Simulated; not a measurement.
How long does PBE0 take for CH2CuNO?

CH2CuNO has 6 atoms, and is taken here with a charge of −1 and with spin multiplicity 2. A run at the PBE0-D4/def2-TZVPD level (180 basis functions) finished in 9.0 s, on 4 threads of an Arm Neoverse V2, building on an earlier run. Every run below took under ten seconds.

Neighbour distances: Cu–N 1.80 Å, Cu–C 1.80 Å, C–O 1.14 Å, N–H 1.02 Å. Single points, run with an electronic-structure code. Settings: def2-TZVPD (180 functions); unrestricted; no search from other starts; started from an earlier run. Each one ran with 4 threads of an Arm Neoverse V2.

Method     Energy (hartree)  Wall time
PBE-D4     −1809.49327       3.8 s
r²SCAN-D4  −1809.81756       7.5 s
PBE0-D4    −1809.47073       9.0 s

No ratio to PBE-D4 is drawn for r²SCAN-D4 or PBE0-D4, because of a start from an earlier run. The highest filled level lies above zero in at least one run, where the extra charge is then held only by the finite basis.

The PBE0-D4 run was launched with:
    dft run in.yaml --threads 4 --pin off --events-out ev --progress --plain --max-ram 3916MiB

Times are wall-clock times, each measured once on a shared host, where other jobs can slow it. The times of the program are those of a development build of December 2026. The results hold for the settings shown, and need not be converged.
